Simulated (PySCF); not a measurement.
# How long does B2PLYP take for C4H6OS?

C4H6OS (SMILES C#CCS(C)=O) has 12 atoms, and is taken here as neutral and with spin multiplicity 3, which need not be its ground state. A run at the B2PLYP/6-31G* level (100 basis functions) finished in 2.2 min in PySCF, on 1 thread of an Intel Xeon Platinum 8259CL (Cascade Lake).

Neighbour distances: S–O 1.48 Å, C–S 1.80 to 1.84 Å, C–C 1.20 to 1.44 Å, C–H 1.06 to 1.09 Å. Single points, run with PySCF 2.14.0. Settings: 6-31G* (100 functions); unrestricted. Each run used 1 thread of an Intel Xeon Platinum 8259CL (Cascade Lake).

| Method | Energy (hartree) | Dipole (D) | Wall time | Notes |
| --- | --- | --- | --- | --- |
| SVWN5 | −625.75324 | 3.16 | 44 s |  |
| revPBE | −628.98166 | 3.04 | 93 s |  |
| M06-L | −629.07855 | 3.13 | 2.8 min |  |
| r²SCAN | −628.95450 | 3.19 | 2.9 min |  |
| B3LYP | −629.12409 | 3.18 | 1.8 min |  |
| CAM-B3LYP | −628.98851 | 3.16 | 3.7 min |  |
| PBE0 | −628.70008 | 3.24 | 1.9 min |  |
| B2PLYP | −628.70433 | – | 2.2 min | 10 frozen orbitals |

At the same numerical settings on the same kind of machine, r²SCAN took about 3.9 times as long as SVWN5, PBE0 about 2.5 times and B2PLYP about 3.0 times.

The B2PLYP run was launched with `OMP_NUM_THREADS=1 python input.py`.

Times are wall-clock times, each measured once on a host shared with other jobs, which makes it rough. The results hold for the settings shown, and need not be converged.
